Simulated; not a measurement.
# Timings for Si5H8O14: PBE, PBE0 and more

Si5H8O14 has 27 atoms, and is taken here with a charge of +1 and with spin multiplicity 2. A run at the PBE0-D4/def2-TZVP level (667 basis functions) needed 24 s, on one NVIDIA H100 GPU and 2 threads of an AMD EPYC 7R13 (Zen 3). Every run below took under a minute.

Neighbour distances: Si–Si 2.40 to 2.41 Å, Si–O 1.63 to 1.75 Å, O–H 0.97 to 1.00 Å. No bond of normal length joins Si4H4O10 and SiH4O4, which come within 1.75 Å. Single points, run with an electronic-structure code. Settings: def2-TZVP (667 functions); unrestricted; no search from other starts; density fitting. Each one ran with one NVIDIA H100 GPU and 2 threads of an AMD EPYC 7R13 (Zen 3).

| Method | Energy (hartree) | Wall time | Notes |
| --- | --- | --- | --- |
| PBE-D4 | −2504.77600 | 13 s | started from an earlier run |
| PBE0-D4 | −2504.84358 | 24 s |  |
| r²SCAN0-D4 | −2505.74622 | 21 s | started from an earlier run |

No ratio to PBE-D4 is drawn for PBE0-D4 or r²SCAN0-D4, because of different settings or a start from an earlier run.

The PBE0-D4 run was launched with `dft run in.yaml --threads 2 --pin off --events-out ev --progress --plain --max-ram 32768MiB --backend cuda --devices 0, --max-vram 18GiB`.

Times are wall-clock times, each measured once on a shared host, where other jobs can slow it. Other jobs may have used the GPU too. The times of the program are those of a development build of December 2026. Results belong to these settings; their convergence is not shown here.
